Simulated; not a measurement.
# AlGeSiH6F: results and run times by method

AlGeSiH6F has 10 atoms, and is taken here as neutral and with spin multiplicity 1. A run at the r²SCAN-D4/def2-SVP level (112 basis functions) needed 1.1 s, on 2 threads of an Intel Xeon 6975P-C (Granite Rapids). Every run below took under ten seconds.

Neighbour distances include: Ge–Si 2.54 Å, Al–Ge 2.67 Å, Al–Si 2.64 Å, Al–F 1.69 Å. Single points, computed with an electronic-structure code. Hardware for each run: 2 threads of an Intel Xeon 6975P-C (Granite Rapids).

| Method | Basis | Energy (hartree) | HOMO–LUMO gap (eV) | Wall time | Notes |
| --- | --- | --- | --- | --- | --- |
| r²SCAN-D4 | def2-SVP (112 functions) | −2711.76176 | 2.71 | 1.1 s | no search from other starts |
| HF | STO-3G (47 functions) | −2677.82887 | – | 0.18 s |  |

No ratio is drawn from the two times, since the runs differ in settings.

The r²SCAN-D4/def2-SVP run was launched with `dft run input.yaml --threads 2 --pin off --max-ram 4350MiB --events-out events.jsonl --progress --plain --runs-dir runs`.

Each time is the wall time of a single run on a host shared with other jobs, which makes it rough. The times of the program are those of a development build of December 2026. Unless noted, its times include a search for a lower state from other starts. Results belong to these settings; their convergence is not shown here.
